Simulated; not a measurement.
# C5H6Br2 at 2 levels of theory: results, times and hardware

C5H6Br2 (SMILES BrC=CCC=CBr) has 13 atoms, and is taken here as neutral and with spin multiplicity 1. A run at the r²SCAN-D4/def2-SVP level (164 basis functions) took 3.0 s, on 4 threads of an Arm Neoverse V1. Every run below took under ten seconds.

Neighbour distances: C–Br 1.89 to 1.90 Å, C–C 1.32 to 1.50 Å, C–H 1.08 to 1.10 Å. Single points, run with an electronic-structure code. Each run used 4 threads of an Arm Neoverse V1.

| Method | Basis | Energy (hartree) | Wall time | Notes |
| --- | --- | --- | --- | --- |
| r²SCAN-D4 | def2-SVP (164 functions) | −5341.50748 | 3.0 s | no search from other starts |
| HF | STO-3G (67 functions) | −5279.78339 | 0.40 s |  |

No cost ratio is given, since the runs differ in settings.

The r²SCAN-D4/def2-SVP run was launched with `dft run input.yaml --threads 4 --pin off --max-ram 7830MiB --events-out events.jsonl --progress --plain --runs-dir runs`.

Each time is the wall time of a single run on a shared host, where other jobs can slow it. The times of the program are those of a development build of December 2026. Unless noted, its times include a search for a lower state from other starts. Results belong to these settings; their convergence is not shown here.
